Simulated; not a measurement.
# Mg5S4I2 at 2 levels of theory: results, times and hardware

Mg5S4I2 has 11 atoms, and is taken here with a charge of +1 and with spin multiplicity 2. A run at the PBE0-D4/def2-TZVP level (408 basis functions) needed 9.5 s, on one NVIDIA H100 GPU and 2 threads of an AMD EPYC 7R13 (Zen 3), building on an earlier run.

Neighbour distances: Mg–I 2.76 to 2.79 Å, Mg–S 2.39 to 2.51 Å, Mg–Mg 3.07 to 3.19 Å. Single points, computed with an electronic-structure code. Settings: def2-TZVP (408 functions); unrestricted; no search from other starts; density fitting; core potential; started from an earlier run. Each run used one NVIDIA H100 GPU and 2 threads of an AMD EPYC 7R13 (Zen 3).
- PBE-D4: 7.5 s; energy −3187.70821 hartree
- PBE0-D4: 9.5 s; energy −3187.99051 hartree

No cost ratio is given, because of a start from an earlier run.

The PBE0-D4 run was launched with `dft run in.yaml --threads 2 --pin off --events-out ev --progress --plain --max-ram 32768MiB --backend cuda --devices 0, --max-vram 18GiB`.

Each time is the wall time of a single run on a shared host, where other jobs can slow it. Other jobs may have used the GPU too. The program was a development build of December 2026, and later builds may differ in speed. The results hold for the settings shown, and need not be converged.
